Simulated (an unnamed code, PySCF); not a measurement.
# Timings for C5H13N: PBE, BHandHLYP and more

C5H13N (SMILES CCCN(C)C) has 19 atoms, and is taken here as neutral and with spin multiplicity 1. An NMR calculation at the BHandHLYP/pcSseg-1 level (167 basis functions) finished in 41 s in PySCF, on 1 thread of an Intel Xeon Platinum 8175M (Skylake).

Neighbour distances: C–N 1.44 to 1.45 Å, C–C 1.52 Å, C–H 1.10 to 1.12 Å. NMR calculations, run with PySCF 2.14.0 (with in-house routines). Settings: pcSseg-1 (167 functions); density fitting.

| Method | Mean C shielding (ppm) | Mean H shielding (ppm) | HOMO–LUMO gap (eV) | Wall time | Hardware |
| --- | --- | --- | --- | --- | --- |
| PBE | 140.4 | 29.50 | 5.31 | 17 s | 1 thread, AMD EPYC 9R45 (Zen 5) |
| BHandHLYP | 146.3 | 29.82 | 9.51 | 41 s | 1 thread, Intel Xeon Platinum 8175M (Skylake) |
| CAM-B3LYP | 144.0 | 29.67 | 9.72 | 46 s | 1 thread, Intel Xeon Platinum 8175M (Skylake) |
| LC-ωPBE | 152.1 | 29.72 | 12.38 | 55 s | 1 thread, Intel Xeon Platinum 8175M (Skylake) |

No ratio to PBE is drawn for BHandHLYP, CAM-B3LYP or LC-ωPBE, since the runs differ in hardware.

Another geometry was used too. Neighbour distances: C–N 1.45 Å, C–C 1.52 to 1.54 Å, C–H 1.09 to 1.10 Å. Single point, computed with the unnamed code. Settings: def2-SVP (149 functions); no search from other starts. r²SCAN-D4 result: energy −252.74772 hartree.

The r²SCAN-D4/def2-SVP run was launched with `dft run input.yaml --threads 4 --pin off --max-ram 7830MiB --events-out events.jsonl --progress --plain --runs-dir runs`.

Each time is the wall time of a single run on a host shared with other jobs, which makes it rough. The unnamed code was a development build of December 2026. The results hold for the settings shown, and need not be converged.
